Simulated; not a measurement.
# C2H6BN at 6 levels of theory: results, times and hardware

C2H6BN has 10 atoms, and is taken here as neutral and with spin multiplicity 1. A run at the CCSD(T)/def2-TZVPP level (208 basis functions) finished in 32 s, on 2 threads of an Arm Neoverse V1. Every run below took under a minute.

Neighbour distances include: C–N 1.40 to 1.49 Å, B–C 1.31 Å, N–H 1.03 Å, C–H 1.09 Å. Single points, run with an electronic-structure code. Settings: def2-TZVPP (208 functions). Hardware for each run: 2 threads of an Arm Neoverse V1.

| Method | Energy (hartree) | Correlation energy (hartree) | HOMO–LUMO gap (eV) | Wall time | Notes |
| --- | --- | --- | --- | --- | --- |
| PBE-D4 | −159.13048 | – | – | 2.5 s |  |
| r²SCAN-D4 | −159.24262 | – | – | 4.7 s |  |
| B3LYP-D4 | −159.36553 | – | – | 2.9 s |  |
| PBE0-D4 | −159.14730 | – | 4.90 | 2.9 s |  |
| ωB97M-V | −159.26317 | – | – | 9.5 s |  |
| CCSD(T) | −158.99061 | −0.71877 | – | 32 s | 4 frozen orbitals |

With matching settings and hardware, r²SCAN-D4 took about 1.9 times as long as PBE-D4, ωB97M-V about 3.8 times and CCSD(T) about 13 times.

The CCSD(T) run was launched with `dft run in.yaml --threads 2 --pin off --events-out ev --progress --plain --max-ram 4352MiB`.

Each time is the wall time of a single run on a shared host, where other jobs can slow it. The program was a development build of December 2026, and later builds may differ in speed. Unless noted, its times include a search for a lower state from other starts. The results hold for the settings shown, and need not be converged.
